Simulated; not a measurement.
# What PBE and CCSDT(Q) cost for CuN

CuN has 2 atoms, and is taken here with a charge of +1 and with spin multiplicity 2. A run at the CCSDT(Q)/def2-TZVPP level (95 basis functions) needed 1.8 min, on one NVIDIA H100 GPU and 2 threads of an AMD EPYC 7R13 (Zen 3). Every run below took under five minutes.

Neighbour distances: Cu–N 1.83 Å. Single points, computed with an electronic-structure code. Settings: def2-TZVPP (95 functions).

| Method | Energy (hartree) | Correlation energy (hartree) | Wall time | Hardware | Notes |
| --- | --- | --- | --- | --- | --- |
| PBE | −1694.50520 | – | 11 s | 1 × NVIDIA H100 + 2 threads, AMD EPYC 7R13 (Zen 3) | unrestricted |
| r²SCAN | −1694.77277 | – | 8.0 s | 1 × NVIDIA H100 + 2 threads, AMD EPYC 7R13 (Zen 3) | unrestricted |
| HF | −1693.03519 | – | 18 s | 1 thread, AMD EPYC 7R13 (Zen 3) | unrestricted |
| B3LYP | −1694.85637 | – | 7.5 s | 1 × NVIDIA H100 + 2 threads, AMD EPYC 7R13 (Zen 3) | unrestricted |
| PBE0 | −1694.50256 | – | 8.5 s | 1 × NVIDIA H100 + 2 threads, AMD EPYC 7R13 (Zen 3) | unrestricted |
| ωB97M-V | −1694.69594 | – | 29 s | 1 × NVIDIA H100 + 2 threads, AMD EPYC 7R13 (Zen 3) | unrestricted |
| B2PLYP | −1694.48876 | – | 13 s | 1 × NVIDIA H100 + 2 threads, AMD EPYC 7R13 (Zen 3) | 10 frozen orbitals; unrestricted |
| RPA@PBE | −1693.77947 | −0.84957 | 17 s | 1 × NVIDIA H100 + 2 threads, AMD EPYC 7R13 (Zen 3) | 10 frozen orbitals; unrestricted |
| CCSD(T) | −1693.56225 | −0.59789 | 12 s | 1 × NVIDIA H100 + 2 threads, AMD EPYC 7R13 (Zen 3) | 10 frozen orbitals; restricted open-shell |
| CCSDT(Q) | −1693.56364 | −0.59928 | 1.8 min | 1 × NVIDIA H100 + 2 threads, AMD EPYC 7R13 (Zen 3) | 10 frozen orbitals; restricted open-shell |

No ratio to PBE is drawn for the higher levels, because of different settings or searches for a lower state. ⟨S²⟩ of the unrestricted determinant reaches 2.39, against 0.75 for a pure spin state. CCSDT(Q) lies 1.39 millihartree below CCSD(T). The T1 diagnostic reaches 0.074, so coupled cluster is less dependable here than usual.

The CCSDT(Q) run was launched with `dft run in.yaml --threads 2 --pin off --events-out ev --progress --plain --max-ram 24576MiB --backend cuda --devices 0, --max-vram 18GiB`.

Times are wall-clock times, each measured once on a shared host, where other jobs can slow it. Other jobs may have used the GPU too. The program was a development build of December 2026, and later builds may differ in speed. Unless noted, its times include a search for a lower state from other starts. Results belong to these settings; their convergence is not shown here.
